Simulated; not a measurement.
# The cost of calculations on C3H3N3O2

C3H3N3O2 (SMILES O=COc1nnc[nH]1) has 11 atoms, and is taken here as neutral and with spin multiplicity 1. A run at the CCSD(T)/def2-SVP level (127 basis functions) needed 66 s, on 2 threads of an Intel Xeon at 2.5 GHz (Skylake/Cascade Lake).

Neighbour distances include: C–O 1.21 to 1.37 Å, N–N 1.38 Å, C–N 1.31 to 1.37 Å, N–H 1.03 Å. Single points, computed with an electronic-structure code. Each one ran with 2 threads of an Intel Xeon at 2.5 GHz (Skylake/Cascade Lake).

| Method | Basis | Energy (hartree) | Correlation energy (hartree) | Wall time | Notes |
| --- | --- | --- | --- | --- | --- |
| MP2 | def2-TZVPP (290 functions) | −430.07623 | −1.52297 | 29 s | 8 frozen orbitals |
| CCSD(T) | def2-SVP (127 functions) | −429.34994 | −1.30131 | 66 s | 8 frozen orbitals |

No ratio is drawn from the two times, since the runs differ in settings.

Another geometry was used too. Neighbour distances include: C–O 1.20 to 1.35 Å, N–N 1.34 Å, C–N 1.30 to 1.37 Å, N–H 1.01 Å. Single point, run with an electronic-structure code. Settings: def2-SVP (127 functions); no search from other starts. r²SCAN-D4 took 4.8 s on 2 threads of an Intel Xeon at 2.5 GHz (Skylake/Cascade Lake). Result: energy −430.25446 hartree, HOMO–LUMO gap 4.07 eV.

The CCSD(T)/def2-SVP run was launched with `dft run input.yaml --threads 2 --pin off --max-ram 5220MiB --events-out events.jsonl --progress --plain --runs-dir runs`.

Times are wall-clock times, each measured once on a shared host, where other jobs can slow it. The program was a development build of December 2026, and later builds may differ in speed. Unless noted, its times include a search for a lower state from other starts. Results belong to these settings; their convergence is not shown here.
